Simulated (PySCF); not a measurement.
# How long does B3LYP take for CH10BPSi?

CH10BPSi (SMILES [SiH3]C[BH2-][PH3+]) has 14 atoms, and is taken here as neutral and with spin multiplicity 1. An NMR calculation at the B3LYP/pcSseg-2 level (298 basis functions) took 34 s in PySCF, on 1 thread of an Arm Neoverse V1.

Neighbour distances include: Si–C 1.88 Å, B–P 1.95 Å, B–C 1.62 Å, P–H 1.42 Å. NMR calculations, computed with PySCF 2.14.0 (with in-house routines). Settings: pcSseg-2 (298 functions); density fitting. Hardware for each run: 1 thread of an Arm Neoverse V1.

| Method | Mean C shielding (ppm) | Mean H shielding (ppm) | HOMO–LUMO gap (eV) | Wall time |
| --- | --- | --- | --- | --- |
| OPBE | 191.5 | 28.40 | 5.87 | 51 s |
| PBE | 186.1 | 28.37 | 5.79 | 49 s |
| B3LYP | 186.2 | 28.73 | 7.25 | 34 s |
| PBE0 | 192.8 | 28.55 | 7.73 | 33 s |
| mPW1PW91 | 192.1 | 28.61 | 7.75 | 33 s |

On like hardware and at like settings, B3LYP took about 0.69 times as long as PBE. A ratio under one can come from fewer iterations or a quieter host. No ratio to PBE is drawn for PBE0 or mPW1PW91, because of possibly different loads on the hosts.

Times are wall-clock times, each measured once on a shared host, where other jobs can slow it. Results belong to these settings; their convergence is not shown here.
